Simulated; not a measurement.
# How long does HSE06 take for RbCaI3?

The system is a crystal of composition RbCaI3. A run at the HSE06 level (5 atoms, 2×2×2 k mesh) needed 55 s, on 4 threads of an Arm Neoverse V2. Every run below took under five minutes.

Cell: 5 atoms, space group Cm, edges of 6.165, 6.165 and 6.185 Å, angles of 89.8°, 89.8° and 90°, 47.02 Å³ per atom. Single points with forces, stress and bands on a path, computed with an electronic-structure code. Settings: no spin polarisation. Each one ran with 4 threads of an Arm Neoverse V2.
- PBE (plane waves to 420 eV with PAW; 4×4×4 mesh): 14 s; gap 3.52 eV, pressure 0.3 GPa, largest force 0.003 eV/Å
- r²SCAN (plane waves to 500 eV with PAW; 4×4×4 mesh): 13 s; gap 4.15 eV, pressure 0.0 GPa, largest force 0.000 eV/Å
- HSE06 (plane waves to 420 eV with PAW; 2×2×2 mesh): 55 s; gap 4.47 eV, pressure 0.3 GPa, largest force 0.021 eV/Å
- PBE0 (plane waves to 420 eV with PAW; 2×2×2 mesh): 56 s; gap 5.17 eV, pressure 0.3 GPa, largest force 0.021 eV/Å

No ratio to PBE is drawn for r²SCAN, HSE06 or PBE0, since the runs differ in settings.

Starting cell: 5 atoms, space group Cm, edges of 6.213, 6.213 and 6.233 Å, angles of 89.8°, 89.8° and 90°, 48.12 Å³ per atom. Relaxations of cell and atoms, run with an electronic-structure code. Settings: a 4×4×4 k mesh; no spin polarisation. Each run used 4 threads of an Arm Neoverse V2.
- LDA (plane waves to 420 eV with PAW): 32 s; relaxed volume 42.75 Å³/atom, gap 3.28 eV
- r²SCAN (plane waves to 500 eV with PAW): 60 s; relaxed volume 47.02 Å³/atom, gap 4.15 eV

No ratio is drawn from the two times, since the runs differ in settings.

The HSE06 run was launched with `dft run input.yaml --threads 4 --pin off --max-ram 5529MiB --backend cpu --events-out ev --progress --plain --runs-dir out`.

Times are wall-clock times, each measured once on a shared host, where other jobs can slow it. The times of the program are those of a development build of December 2026. Gaps are read on the k mesh, which can miss the band edges. The results hold for the settings shown, and need not be converged.
